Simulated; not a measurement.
# Timings for C5H5BOS: r²SCAN, CCSD(T) and more

C5H5BOS (SMILES Bc1sccc1C=O) has 13 atoms, and is taken here as neutral and with spin multiplicity 1. A run at the CCSD(T)/def2-SVP level (141 basis functions) finished in 1.7 min, on 2 threads of an AMD EPYC (Zen 3). Every run below took under five minutes.

Neighbour distances include: C–S 1.72 to 1.75 Å, C–O 1.22 Å, C–C 1.39 to 1.48 Å, B–C 1.53 Å. Single points, computed with an electronic-structure code. Hardware for each run: 2 threads of an AMD EPYC (Zen 3).
- MP2 (def2-TZVPP, 329 functions; 12 frozen orbitals): 40 s; energy −690.70200 hartree, correlation energy −1.28741 hartree
- CCSD(T) (def2-SVP, 141 functions; 12 frozen orbitals): 1.7 min; energy −690.08103 hartree, correlation energy −1.13605 hartree

No cost ratio is given, since the runs differ in settings.

Another geometry was used too. Neighbour distances include: C–S 1.71 to 1.74 Å, C–O 1.21 Å, C–C 1.36 to 1.46 Å, B–C 1.53 Å. Single point, computed with an electronic-structure code. Settings: def2-SVP (141 functions); no search from other starts. r²SCAN-D4 took 6.6 s on 2 threads of an AMD EPYC (Zen 3). Result: energy −691.24251 hartree, HOMO–LUMO gap 2.70 eV.

The CCSD(T)/def2-SVP run was launched with `dft run input.yaml --threads 2 --pin off --max-ram 5220MiB --events-out events.jsonl --progress --plain --runs-dir runs`.

Each time is the wall time of a single run on a shared host, where other jobs can slow it. The program was a development build of December 2026, and later builds may differ in speed. Unless noted, its times include a search for a lower state from other starts. The results hold for the settings shown, and need not be converged.
